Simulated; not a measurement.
# The cost of calculations on CHB3

CHB3 (SMILES [B+]=[B-]=C=B) has 5 atoms, and is taken here as neutral and with spin multiplicity 1. A run at the r²SCAN-D4/def2-SVP level (61 basis functions) finished in 1.5 s, on 1 thread of an Arm Neoverse V2.

Neighbour distances: B–C 1.37 to 1.39 Å, B–B 1.52 Å, B–H 1.15 Å. Single points, run with an electronic-structure code. Hardware for each run: 1 thread of an Arm Neoverse V2.

| Method | Basis | Energy (hartree) | HOMO–LUMO gap (eV) | Wall time | Notes |
| --- | --- | --- | --- | --- | --- |
| r²SCAN-D4 | def2-SVP (61 functions) | −112.81749 | 0.45 | 1.5 s | no search from other starts |
| HF | STO-3G (21 functions) | −110.74861 | – | 0.08 s |  |

No ratio is drawn from the two times, since the runs differ in settings.

The r²SCAN-D4/def2-SVP run was launched with `dft run input.yaml --threads 1 --pin off --max-ram 2610MiB --events-out events.jsonl --progress --plain --runs-dir runs`.

Times are wall-clock times, each measured once on a host shared with other jobs, which makes it rough. The program was a development build of December 2026, and later builds may differ in speed. Unless noted, its times include a search for a lower state from other starts. The results hold for the settings shown, and need not be converged.
